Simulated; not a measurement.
# Timings for CH2F3In: r²SCAN, MP2 and more

CH2F3In (SMILES [F][InH][CH](F)F) has 7 atoms, and is taken here as neutral and with spin multiplicity 1. A run at the MP2/def2-TZVPP level (202 basis functions) needed 3.6 s, on 1 thread of an AMD EPYC 9R45 (Zen 5).

Neighbour distances include: In–F 1.98 Å, In–C 2.22 Å, C–F 1.36 Å, In–H 1.72 Å. Single points, run with an electronic-structure code. Settings: core potential. Each one ran with 1 thread of an AMD EPYC 9R45 (Zen 5).
- PBE0 (def2-TZVPD, 231 functions; also forces): 7.2 s; energy −528.79222 hartree, HOMO–LUMO gap 6.06 eV, dipole 1.61 D
- MP2 (def2-TZVPP, 202 functions; 8 frozen orbitals): 3.6 s; energy −527.89772 hartree, correlation energy −1.19780 hartree
- CCSD(T) (def2-SVP, 92 functions; 8 frozen orbitals): 8.1 s; energy −527.08057 hartree, correlation energy −0.81613 hartree

No ratio to PBE0/def2-TZVPD is drawn for MP2/def2-TZVPP or CCSD(T)/def2-SVP, since the runs differ in settings.

Another geometry was used too. Neighbour distances include: In–F 1.95 Å, In–C 2.29 Å, C–F 1.35 to 1.36 Å, In–H 1.73 Å. Single point, computed with an electronic-structure code. Settings: def2-SVP (92 functions); no search from other starts; core potential. r²SCAN-D4 took 1.1 s on 1 thread of an AMD EPYC 9R45 (Zen 5). Result: energy −528.60882 hartree, HOMO–LUMO gap 4.37 eV.

The MP2/def2-TZVPP run was launched with `dft run input.yaml --threads 1 --pin off --max-ram 2610MiB --events-out events.jsonl --progress --plain --runs-dir runs`.

Each time is the wall time of a single run on a host shared with other jobs, which makes it rough. The times of the program are those of a development build of December 2026. Unless noted, its times include a search for a lower state from other starts. Results belong to these settings; their convergence is not shown here.
